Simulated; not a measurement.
# How long does B97 take for B2SiH4S?

B2SiH4S has 8 atoms, and is taken here with a charge of +1 and with spin multiplicity 2. A run at the B97/6-31G level (52 basis functions) needed 16 s, on 2 threads of an Arm Neoverse V1. Every run below took under a minute.

Neighbour distances: B–S 1.81 Å, B–Si 2.00 Å, Si–H 1.49 Å, B–H 1.19 Å. Single points, computed with an electronic-structure code. Settings: 6-31G (52 functions). Each one ran with 2 threads of an Arm Neoverse V1.
- BLYP-D4 (restricted open-shell; scalar-relativistic): 6.5 s; energy −740.81177 hartree
- B97 (unrestricted; also forces): 16 s; energy −739.20619 hartree

No cost ratio is given, since the runs differ in settings.

The B97 run was launched with `dft run in.yaml --threads 2 --pin off --events-out ev --progress --plain --max-ram 4352MiB`.

Times are wall-clock times, each measured once on a shared host, where other jobs can slow it. The program was a development build of December 2026, and later builds may differ in speed. Unless noted, its times include a search for a lower state from other starts. The results hold for the settings shown, and need not be converged.
